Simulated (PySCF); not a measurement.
ErN4H8 at 2 levels of theory: results, times and hardware

ErN4H8 has 13 atoms, and is taken here with a charge of −1 and with spin multiplicity 1. A run at the B3LYP level (129 basis functions) took 50 s in PySCF, on 2 threads of an Intel Xeon at 2.5 GHz (Skylake/Cascade Lake), building on an earlier run. Every run below took under five minutes.

Neighbour distances: Er–N 2.23 Å, N–H 1.02 Å. Single points with forces, computed with PySCF 2.14.0. Settings: Er lcecp-1-SVP with ECP57, N def2-SVP, H def2-SVP (129 functions); density fitting; 11 f electrons in the core, outside the multiplicity; started from an earlier run. Hardware for each run: 2 threads of an Intel Xeon at 2.5 GHz (Skylake/Cascade Lake).

Method  Energy (hartree)  HOMO–LUMO gap (eV)  Wall time
BLYP    −261.93128        3.11                60 s
B3LYP   −262.07367        4.72                50 s

No cost ratio is given, because of a start from an earlier run. The highest filled level lies above zero in at least one run, where the extra charge is then held only by the finite basis.

The B3LYP run was launched with:
    OMP_NUM_THREADS=2 python run.py

Times are wall-clock times, each measured once on a host shared with other jobs, which makes it rough. The results hold for the settings shown, and need not be converged.
